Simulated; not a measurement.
# How long does CCSD(T) take for Si2HO?

Si2HO has 4 atoms, and is taken here with a charge of +1 and with spin multiplicity 1. A run at the CCSD(T)/def2-TZVPP level (129 basis functions) took 5.0 s, on 2 threads of an Arm Neoverse V2.

Neighbour distances: Si–Si 2.43 Å, Si–O 1.80 Å, O–H 0.97 Å. Single points, computed with an electronic-structure code. Settings: def2-TZVPP (129 functions). Each run used 2 threads of an Arm Neoverse V2.
- PBE-D4: 0.80 s; energy −654.16580 hartree
- r²SCAN-D4: 1.9 s; energy −654.43024 hartree
- B3LYP-D4: 1.1 s; energy −654.57654 hartree
- PBE0-D4: 1.0 s; energy −654.20744 hartree, HOMO–LUMO gap 2.75 eV
- ωB97M-V: 4.1 s; energy −654.48616 hartree
- CCSD(T) (11 frozen orbitals): 5.0 s; energy −653.51115 hartree, correlation energy −0.45566 hartree

At the same numerical settings on the same kind of machine, ωB97M-V took about 2.2 times as long as r²SCAN-D4, and CCSD(T) about 2.6 times.

The CCSD(T) run was launched with `dft run in.yaml --threads 2 --pin off --events-out ev --progress --plain --max-ram 4352MiB`.

Times are wall-clock times, each measured once on a shared host, where other jobs can slow it. The times of the program are those of a development build of December 2026. Unless noted, its times include a search for a lower state from other starts. Results belong to these settings; their convergence is not shown here.
